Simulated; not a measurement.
# How long does HSE06 take for KSr8Ti7O24?

The system is a supercell of composition KSr8Ti7O24 with a charge of −1 per cell. A run at the HSE06 level (40 atoms, 1×1×1 shifted k mesh) needed 1.8 min, on 7 threads of an Arm Neoverse V2. Every run below took under five minutes.

Starting cell: 40 atoms, edges of 7.783 Å, angles of 90°, 11.79 Å³ per atom. Relaxation of the atoms, computed with an electronic-structure code. Further output: populations. Settings: plane waves to 420 eV with PAW; a 1×1×1 shifted k mesh; no spin polarisation; symmetry off. PBEsol took 60 s on 7 threads of an Arm Neoverse V2. Result: gap 0.11 eV.

Cell: 40 atoms, edges of 7.783 Å, angles of 90°, 11.79 Å³ per atom. Its atoms' positions may differ from those above. Single point with forces, populations and analysis of states, run with an electronic-structure code. Settings: plane waves to 420 eV with PAW; a 1×1×1 shifted k mesh; no spin polarisation; symmetry off. HSE06 took 1.8 min on 7 threads of an Arm Neoverse V2. Result: gap 0.46 eV, largest force 0.639 eV/Å.

At one k point in this cell, the results of HSE06 may be off. The forces show that the atoms are well away from equilibrium.

The HSE06 run was launched with `dft run in.yaml --threads 7 --pin off --max-ram 13300MiB --runs-dir r --events-out ev --progress --plain`.

Each time is the wall time of a single run on a shared host, where other jobs can slow it. The program was a development build of December 2026, and later builds may differ in speed. Gaps lie between the cell's highest filled and lowest empty level on the k mesh. The 1×1×1 mesh is coarse, and a denser one would cost more. The results hold for the settings shown, and need not be converged.
